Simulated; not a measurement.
C4H5FSe: results and run times by method

C4H5FSe (SMILES FC1C=C[Se]C1) has 11 atoms, and is taken here as neutral and with spin multiplicity 1. A run at the CCSD(T)/def2-SVP level (127 basis functions) needed 27 s, on 2 threads of an Intel Xeon at 2.7 GHz. Every run below took under a minute.

Neighbour distances: C–Se 1.88 to 1.96 Å, C–F 1.39 Å, C–C 1.34 to 1.52 Å, C–H 1.09 to 1.10 Å. Single points, run with an electronic-structure code. Hardware for each run: 2 threads of an Intel Xeon at 2.7 GHz.

Method   Basis                       Energy (hartree)  Correlation energy (hartree)  HOMO–LUMO gap (eV)  Dipole (D)  Wall time  Notes
PBE0     def2-SVPD (184 functions)   −2655.77632       –                             5.67                1.81        7.2 s      also forces
MP2      def2-TZVPP (273 functions)  −2654.90501       −1.17007                      –                   –           15 s       14 frozen orbitals
CCSD(T)  def2-SVP (127 functions)    −2654.15865       −1.02118                      –                   –           27 s       14 frozen orbitals

No ratio to PBE0/def2-SVPD is drawn for MP2/def2-TZVPP or CCSD(T)/def2-SVP, since the runs differ in settings.

Another geometry was used too. Neighbour distances: C–Se 1.88 to 1.98 Å, C–F 1.39 Å, C–C 1.33 to 1.53 Å, C–H 1.08 to 1.10 Å. Single point, computed with an electronic-structure code. Settings: def2-SVP (127 functions); no search from other starts. r²SCAN-D4 took 3.9 s on 2 threads of an Intel Xeon at 2.7 GHz. Result: energy −2656.17564 hartree.

The CCSD(T)/def2-SVP run was launched with:
    dft run input.yaml --threads 2 --pin off --max-ram 4350MiB --events-out events.jsonl --progress --plain --runs-dir runs

Times are wall-clock times, each measured once on a shared host, where other jobs can slow it. The times of the program are those of a development build of December 2026. Unless noted, its times include a search for a lower state from other starts. Results belong to these settings; their convergence is not shown here.
